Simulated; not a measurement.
# CH2ClFSi at 6 levels of theory: results, times and hardware

CH2ClFSi has 6 atoms, and is taken here as neutral and with spin multiplicity 1. A run at the CCSD(T)/def2-TZVPP level (174 basis functions) finished in 51 s, on 2 threads of an Intel Xeon Platinum 8175M (Skylake). Every run below took under a minute.

Neighbour distances: Si–Cl 2.01 Å, Si–F 1.58 Å, Si–C 1.68 Å, C–H 1.08 Å. Single points, computed with an electronic-structure code. Settings: def2-TZVPP (174 functions). Hardware for each run: 2 threads of an Intel Xeon Platinum 8175M (Skylake).

| Method | Energy (hartree) | Correlation energy (hartree) | HOMO–LUMO gap (eV) | Wall time | Notes |
| --- | --- | --- | --- | --- | --- |
| PBE-D4 | −888.50709 | – | – | 3.2 s |  |
| r²SCAN-D4 | −888.86793 | – | – | 5.5 s |  |
| B3LYP-D4 | −889.02989 | – | – | 4.8 s |  |
| PBE0-D4 | −888.57207 | – | 5.88 | 4.3 s |  |
| ωB97M-V | −888.90418 | – | – | 11 s |  |
| CCSD(T) | −887.81558 | −0.77373 | – | 51 s | 12 frozen orbitals |

On like hardware and at like settings, r²SCAN-D4 took about 1.7 times as long as PBE-D4, ωB97M-V about 3.5 times and CCSD(T) about 16 times.

The CCSD(T) run was launched with `dft run in.yaml --threads 2 --pin off --events-out ev --progress --plain --max-ram 4352MiB`.

Times are wall-clock times, each measured once on a shared host, where other jobs can slow it. The program was a development build of December 2026, and later builds may differ in speed. Unless noted, its times include a search for a lower state from other starts. Results belong to these settings; their convergence is not shown here.
